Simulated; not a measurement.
# How long does r²SCAN take for GeSi2H3S?

GeSi2H3S has 7 atoms, and is taken here with a charge of +1 and with spin multiplicity 1. A run at the r²SCAN-D4/def2-SVP level (101 basis functions) finished in 1.1 s, on 2 threads of an Intel Xeon 6975P-C (Granite Rapids). Every run below took under ten seconds.

Neighbour distances include: Ge–S 2.55 Å, Ge–Si 2.44 to 2.81 Å, Si–S 2.04 Å, Ge–H 1.61 Å. Single points, computed with an electronic-structure code. Each run used 2 threads of an Intel Xeon 6975P-C (Granite Rapids).

| Method | Basis | Energy (hartree) | HOMO–LUMO gap (eV) | Wall time | Notes |
| --- | --- | --- | --- | --- | --- |
| r²SCAN-D4 | def2-SVP (101 functions) | −3055.01362 | 1.79 | 1.1 s | no search from other starts |
| HF | STO-3G (48 functions) | −3017.65133 | – | 0.32 s |  |

No cost ratio is given, since the runs differ in settings.

The r²SCAN-D4/def2-SVP run was launched with `dft run input.yaml --threads 2 --pin off --max-ram 4350MiB --events-out events.jsonl --progress --plain --runs-dir runs`.

Each time is the wall time of a single run on a shared host, where other jobs can slow it. The program was a development build of December 2026, and later builds may differ in speed. Unless noted, its times include a search for a lower state from other starts. The results hold for the settings shown, and need not be converged.
